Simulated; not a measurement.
# The cost of calculations on W2Pd2Se

The system is a crystal of composition W2Pd2Se. A run at the r²SCAN level (5 atoms, 12×12×4 k mesh) took 25 s, on 1 thread of an Intel Xeon Platinum 8375C (Ice Lake).

Cell: 5 atoms, space group P-3m1, edges of 2.924, 2.924 and 10.726 Å, angles of 90°, 90° and 120°, 15.88 Å³ per atom. Single points with forces and stress, computed with an electronic-structure code. Settings: a 12×12×4 k mesh; no spin polarisation. Hardware for each run: 1 thread of an Intel Xeon Platinum 8375C (Ice Lake).
- PBE (plane waves to 420 eV with PAW; also bands on a path, DOS, Bader charges, populations and fields on a grid): 67 s; no gap, pressure 0.0 GPa, largest force 0.002 eV/Å
- r²SCAN (plane waves to 500 eV with PAW): 25 s; no gap, pressure −3.9 GPa, largest force 0.080 eV/Å

No cost ratio is given, since the runs differ in settings.

The r²SCAN run was launched with `dft run input.yaml --threads 1 --pin off --max-ram 2560MiB --backend cpu --events-out ev --progress --plain --runs-dir out`.

Each time is the wall time of a single run on a host shared with other jobs, which makes it rough. The times of the program are those of a development build of December 2026. Results belong to these settings; their convergence is not shown here.
